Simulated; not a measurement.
# The cost of calculations on CH2NaOSi

CH2NaOSi has 6 atoms, and is taken here with a charge of −1 and with spin multiplicity 3, which need not be its ground state. A run at the r²SCAN-D4/def2-SVPD level (101 basis functions) took 3.3 s, on 2 threads of an Arm Neoverse V2. Every run below took under ten seconds.

Neighbour distances: Na–Si 3.40 Å, Si–O 1.54 Å, Si–C 1.82 Å, C–H 1.10 Å. Single points, run with an electronic-structure code. Settings: unrestricted. Each one ran with 2 threads of an Arm Neoverse V2.
- r²SCAN-D4 (def2-SVPD, 101 functions; no search from other starts): 3.3 s; energy −565.96635 hartree
- HF (STO-3G, 30 functions): 0.34 s; energy −557.36843 hartree

No cost ratio is given, since the runs differ in settings. ⟨S²⟩ of the unrestricted determinant reaches 2.38, against 2.00 for a pure spin state.

The r²SCAN-D4/def2-SVPD run was launched with `dft run input.yaml --threads 2 --pin off --max-ram 4350MiB --events-out events.jsonl --progress --plain --runs-dir runs`.

Times are wall-clock times, each measured once on a shared host, where other jobs can slow it. The program was a development build of December 2026, and later builds may differ in speed. Unless noted, its times include a search for a lower state from other starts. The results hold for the settings shown, and need not be converged.
